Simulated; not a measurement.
# How long does PBE0 take for C2H6BN?

C2H6BN has 10 atoms, and is taken here as neutral and with spin multiplicity 3, which need not be its ground state. A run at the PBE0-D4/def2-TZVP level (160 basis functions) needed 9.5 s, on 4 threads of an Arm Neoverse V1. Every run below took under a minute.

Neighbour distances: C–N 1.17 to 1.41 Å, B–C 1.54 Å, C–H 1.10 Å, B–H 1.22 Å. Single points, computed with an electronic-structure code. Settings: def2-TZVP (160 functions); unrestricted; no search from other starts. Hardware for each run: 4 threads of an Arm Neoverse V1.

| Method | Energy (hartree) | Wall time | Notes |
| --- | --- | --- | --- |
| PBE-D4 | −159.01993 | 4.4 s | started from an earlier run |
| r²SCAN-D4 | −159.13158 | 13 s | started from an earlier run |
| PBE0-D4 | −159.02585 | 9.5 s |  |

No ratio to PBE-D4 is drawn for r²SCAN-D4 or PBE0-D4, because of different settings or a start from an earlier run.

The PBE0-D4 run was launched with `dft run in.yaml --threads 4 --pin off --events-out ev --progress --plain --max-ram 3916MiB`.

Each time is the wall time of a single run on a host shared with other jobs, which makes it rough. The times of the program are those of a development build of December 2026. Results belong to these settings; their convergence is not shown here.
